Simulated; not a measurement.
# What r²SCAN and CCSD(T) cost for C2H5BGa

C2H5BGa has 9 atoms, and is taken here with a charge of +1 and with spin multiplicity 1. A run at the CCSD(T)/def2-SVP level (99 basis functions) needed 8.4 s, on 2 threads of an Arm Neoverse V1. Every run below took under ten seconds.

Neighbour distances include: Ga–C 2.00 Å, Ga–B 2.29 Å, B–C 1.58 Å, C–H 1.10 Å. Single points, computed with an electronic-structure code. Hardware for each run: 2 threads of an Arm Neoverse V1.
- MP2 (def2-TZVPP, 211 functions; 12 frozen orbitals): 6.9 s; energy −2026.94665 hartree, correlation energy −0.64237 hartree
- CCSD(T) (def2-SVP, 99 functions; 12 frozen orbitals): 8.4 s; energy −2026.54868 hartree, correlation energy −0.60659 hartree

No cost ratio is given, since the runs differ in settings.

Another geometry was used too. Neighbour distances include: Ga–C 2.27 to 2.28 Å, Ga–B 2.56 Å, B–C 1.53 Å, C–H 1.09 Å. Single point, run with an electronic-structure code. Settings: def2-SVP (99 functions); no search from other starts. r²SCAN-D4 took 2.1 s on 2 threads of an Arm Neoverse V1. Result: energy −2028.18825 hartree.

The CCSD(T)/def2-SVP run was launched with `dft run input.yaml --threads 2 --pin off --max-ram 4350MiB --events-out events.jsonl --progress --plain --runs-dir runs`.

Times are wall-clock times, each measured once on a shared host, where other jobs can slow it. The times of the program are those of a development build of December 2026. Unless noted, its times include a search for a lower state from other starts. Results belong to these settings; their convergence is not shown here.
